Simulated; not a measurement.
AlH2S at 13 levels of theory: results, times and hardware

AlH2S has 4 atoms, and is taken here as neutral and with spin multiplicity 6, which need not be its ground state. A run at the CCSD(T)/def2-QZVPP level (200 basis functions) finished in 21 s, on 4 threads of an Arm Neoverse V2. Every run below took under a minute.

Neighbour distances: Al–S 2.20 Å, Al–H 1.77 Å. Single points, computed with an electronic-structure code.

Method    Basis                       Energy (hartree)  Correlation energy (hartree)  Wall time  Hardware                                            Notes
LDA       6-31G (30 functions)        −638.98983        –                             0.64 s     1 thread, AMD EPYC 7R13 (Zen 3)                     unrestricted
PBE       6-31G (30 functions)        −641.13981        –                             1.7 s      1 thread, AMD EPYC 7R13 (Zen 3)                     unrestricted
r²SCAN    6-31G (30 functions)        −641.40539        –                             1.9 s      1 thread, AMD EPYC 7R13 (Zen 3)                     unrestricted
HF        6-31G (30 functions)        −640.27978        –                             0.33 s     1 thread, AMD EPYC 7R13 (Zen 3)                     unrestricted
B3LYP     6-31G (30 functions)        −641.48330        –                             1.0 s      1 thread, AMD EPYC 7R13 (Zen 3)                     unrestricted
PBE0      6-31G (30 functions)        −641.19517        –                             1.4 s      1 thread, AMD EPYC 7R13 (Zen 3)                     unrestricted
ωB97M-V   6-31G (30 functions)        −641.38027        –                             4.2 s      1 thread, AMD EPYC 7R13 (Zen 3)                     unrestricted
B2PLYP    6-31G (30 functions)        −641.14359        –                             1.2 s      1 thread, AMD EPYC 7R13 (Zen 3)                     10 frozen orbitals; unrestricted
RPA@PBE   6-31G (30 functions)        −640.41054        −0.14762                      1.8 s      1 thread, AMD EPYC 7R13 (Zen 3)                     10 frozen orbitals; unrestricted
CCSD(T)   6-31G (30 functions)        −640.35441        −0.07464                      1.0 s      1 thread, AMD EPYC 7R13 (Zen 3)                     10 frozen orbitals; unrestricted
CCSD(T)   def2-QZVPP (200 functions)  −640.65949        −0.25909                      21 s       4 threads, Arm Neoverse V2                          10 frozen orbitals; unrestricted
CCSDT(Q)  6-31G (30 functions)        −640.35513        −0.07534                      4.8 s      1 thread, AMD EPYC 7R13 (Zen 3)                     10 frozen orbitals; unrestricted
CCSDTQ    6-31G (30 functions)        −640.35514        −0.07534                      25 s       1 × NVIDIA H100 + 2 threads, AMD EPYC 7R13 (Zen 3)  10 frozen orbitals; unrestricted
full CI   6-31G (30 functions)        −640.35512        –                             17 s       1 × NVIDIA H100 + 2 threads, AMD EPYC 7R13 (Zen 3)  10 frozen orbitals; restricted open-shell

No ratio to PBE/6-31G is drawn for the higher levels, because of different hardware or settings or searches for a lower state. A busy host probably lengthened the run of CCSDTQ/6-31G.

The CCSD(T)/def2-QZVPP run was launched with:
    dft run in.yaml --threads 4 --pin off --events-out ev --progress --plain --max-ram 9574MiB

Each time is the wall time of a single run on a host shared with other jobs, which makes it rough. Other jobs may have used the GPU too. The program was a development build of December 2026, and later builds may differ in speed. Unless noted, its times include a search for a lower state from other starts. Results belong to these settings; their convergence is not shown here.
